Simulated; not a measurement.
# SnGeSiH2F: results and run times by method

SnGeSiH2F (SMILES F[Si+]=[Sn]=[GeH2]) has 6 atoms, and is taken here with a charge of +1 and with spin multiplicity 1. A run at the r²SCAN-D4/def2-SVP level (100 basis functions) needed 2.6 s, on 1 thread of an Intel Xeon Platinum 8375C (Ice Lake). Every run below took under ten seconds.

Neighbour distances: Sn–Ge 2.65 Å, Sn–Si 2.74 Å, Si–F 1.61 Å, Ge–H 1.69 to 1.78 Å. Single points, computed with an electronic-structure code. Each one ran with 1 thread of an Intel Xeon Platinum 8375C (Ice Lake).

| Method | Basis | Energy (hartree) | HOMO–LUMO gap (eV) | Wall time | Notes |
| --- | --- | --- | --- | --- | --- |
| r²SCAN-D4 | def2-SVP (100 functions) | −2681.12476 | 1.33 | 2.6 s | no search from other starts; core potential |
| HF | STO-3G (61 functions) | −8399.58657 | – | 1.6 s |  |

No ratio is drawn from the two times, since the runs differ in settings.

The r²SCAN-D4/def2-SVP run was launched with `dft run input.yaml --threads 1 --pin off --max-ram 2610MiB --events-out events.jsonl --progress --plain --runs-dir runs`.

Times are wall-clock times, each measured once on a host shared with other jobs, which makes it rough. The program was a development build of December 2026, and later builds may differ in speed. Unless noted, its times include a search for a lower state from other starts. The results hold for the settings shown, and need not be converged.
